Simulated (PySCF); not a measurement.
# CAlCl2N: results and run times by method

The system is CAlCl2N in a periodic box. A run at the G₀W₀@PBE0 level (5 atoms, 1×1×1 k mesh) finished in 34 s in PySCF, on 2 threads of an Arm Neoverse V1, building on an earlier run. Every run below took under a minute.

Cell: 5 atoms, edges of 13.000, 13.000 and 12.000 Å, angles of 90°. Single points, computed with PySCF 2.14.0. Settings: Gaussian basis 6-31g* (all-electron); a 1×1×1 k mesh; no spin polarisation; integrals read from an earlier run. Hardware for each run: 2 threads of an Arm Neoverse V1.

| Method | Gap (eV) | Correlation energy (eV/atom) | Wall time | Notes |
| --- | --- | --- | --- | --- |
| RPA@PBE | – | −4.842 | 38 s | 17 frozen bands; time includes a second solve with a finite-size correction |
| G₀W₀@PBE0 | 11.51 | – | 34 s | 17 frozen bands |

No cost ratio is given, because of a start from an earlier run. The 11.51 eV of G₀W₀@PBE0 is a quasiparticle gap; its starting point has 7.52 eV.

The G₀W₀@PBE0 run was launched with `OMP_NUM_THREADS=2 python -u run.py > log`.

Each time is the wall time of a single run on a host shared with other jobs, which makes it rough. Gaps lie between the cell's highest filled and lowest empty level on the k mesh. Results belong to these settings; their convergence is not shown here.
